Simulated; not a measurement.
# The cost of calculations on Rb3PbCl5

The system is a periodic cell of composition Rb3PbCl5. A run at the r²SCAN level (36 atoms, 4×2×4 k mesh) took 3.8 min, on 4 threads of an Arm Neoverse V1. Every run below took under five minutes.

Cell: 36 atoms, space group Pnma, edges of 8.635, 15.731 and 8.389 Å, angles of 90°, 31.65 Å³ per atom. Single points with forces, stress, populations and field gradients, computed with an electronic-structure code. Settings: a 4×2×4 k mesh; no spin polarisation. Hardware for each run: 4 threads of an Arm Neoverse V1.

| Method | Basis | Gap (eV) | Pressure (GPa) | Largest force (eV/Å) | Wall time | Notes |
| --- | --- | --- | --- | --- | --- | --- |
| PBE | PAW, 420 eV | 4.34 | 1.0 | 0.010 | 2.4 min | also fields on a grid |
| r²SCAN | PAW, 500 eV | 4.79 | 0.1 | 0.066 | 3.8 min |  |

No cost ratio is given, since the runs differ in settings.

The r²SCAN run was launched with `dft run input.yaml --threads 4 --pin off --max-ram 8192MiB --backend cpu --events-out ev --progress --plain --runs-dir out`.

Times are wall-clock times, each measured once on a shared host, where other jobs can slow it. The times of the program are those of a development build of December 2026. Gaps are read on the k mesh, which can miss the band edges. Results belong to these settings; their convergence is not shown here.
